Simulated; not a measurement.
# The cost of calculations on C2H3NTe

C2H3NTe (SMILES [TeH]C1=NC1) has 7 atoms, and is taken here as neutral and with spin multiplicity 1. A run at the CCSD(T)/def2-TZVPP level (185 basis functions) finished in 56 s, on 2 threads of an Intel Xeon at 2.6 GHz. Every run below took under a minute.

Neighbour distances include: C–Te 2.06 Å, C–N 1.25 to 1.52 Å, C–C 1.45 Å, Te–H 1.66 Å. Single points, run with an electronic-structure code. Settings: core potential. Each one ran with 2 threads of an Intel Xeon at 2.6 GHz.

| Method | Basis | Energy (hartree) | Correlation energy (hartree) | HOMO–LUMO gap (eV) | Dipole (D) | Wall time | Notes |
| --- | --- | --- | --- | --- | --- | --- | --- |
| LDA | def2-TZVPP (185 functions) | −399.20707 | – | 3.78 | – | 1.1 s |  |
| revPBE-D4 | def2-TZVPP (185 functions) | −400.78989 | – | 3.79 | – | 1.8 s |  |
| B97M-V | def2-TZVPP (185 functions) | −400.74188 | – | 4.14 | – | 7.0 s |  |
| r²SCAN-D4 | def2-TZVPP (185 functions) | −400.78584 | – | 4.18 | 2.56 | 3.6 s | also forces |
| HSE06-D4 | def2-TZVPP (185 functions) | −400.60516 | – | 4.85 | – | 2.7 s |  |
| PBE0-D4 | def2-TZVPP (185 functions) | −400.61427 | – | 5.61 | – | 2.3 s |  |
| r²SCANh-D4 | def2-TZVPP (185 functions) | −400.76565 | – | 4.86 | – | 3.6 s |  |
| PBE-QIDH | def2-TZVPP (185 functions) | −400.42099 | – | – | – | 4.9 s | 7 frozen orbitals |
| MP2 | def2-QZVPP (343 functions) | −400.07245 | −1.17600 | – | – | 15 s | 7 frozen orbitals |
| RPA@PBE | def2-TZVPP (185 functions) | −400.25572 | −1.41186 | – | – | 5.5 s | 7 frozen orbitals |
| CCSD(T) | def2-TZVPP (185 functions) | −399.89953 | −1.01086 | – | – | 56 s | 7 frozen orbitals |

With matching settings and hardware, PBE-QIDH/def2-TZVPP took about 4.2 times as long as LDA/def2-TZVPP, RPA@PBE/def2-TZVPP about 4.8 times and CCSD(T)/def2-TZVPP about 48 times. No ratio to LDA/def2-TZVPP is drawn for r²SCAN-D4/def2-TZVPP or MP2/def2-QZVPP, since the runs differ in settings.

The CCSD(T)/def2-TZVPP run was launched with `dft run in.yaml --threads 2 --pin off --events-out ev --progress --plain --max-ram 4352MiB`.

Each time is the wall time of a single run on a host shared with other jobs, which makes it rough. The times of the program are those of a development build of December 2026. Unless noted, its times include a search for a lower state from other starts. The results hold for the settings shown, and need not be converged.
